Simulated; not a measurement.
# InSi2H3I at 2 levels of theory: results, times and hardware

InSi2H3I (SMILES [H].[SiH][SiH][I][In]) has 7 atoms, and is taken here as neutral and with spin multiplicity 2. A run at the r²SCAN-D4/def2-SVP level (103 basis functions) finished in 14 s, on 2 threads of an AMD EPYC (Zen 3).

Neighbour distances: In–I 3.08 Å, Si–I 2.64 Å, Si–Si 2.24 Å, Si–H 1.47 to 1.52 Å. No bond of normal length joins InSi2H2I and H, which come within 2.26 Å. Single points, computed with an electronic-structure code. Settings: unrestricted. Each run used 2 threads of an AMD EPYC (Zen 3).

| Method | Basis | Energy (hartree) | Wall time | Notes |
| --- | --- | --- | --- | --- |
| r²SCAN-D4 | def2-SVP (103 functions) | −1068.52432 | 14 s | no search from other starts; core potential |
| HF | STO-3G (75 functions) | −13106.33976 | 21 s |  |

No ratio is drawn from the two times, since the runs differ in settings. ⟨S²⟩ of the unrestricted determinant reaches 1.10, against 0.75 for a pure spin state.

The r²SCAN-D4/def2-SVP run was launched with `dft run input.yaml --threads 2 --pin off --max-ram 4350MiB --events-out events.jsonl --progress --plain --runs-dir runs`.

Times are wall-clock times, each measured once on a host shared with other jobs, which makes it rough. The program was a development build of December 2026, and later builds may differ in speed. Unless noted, its times include a search for a lower state from other starts. The results hold for the settings shown, and need not be converged.
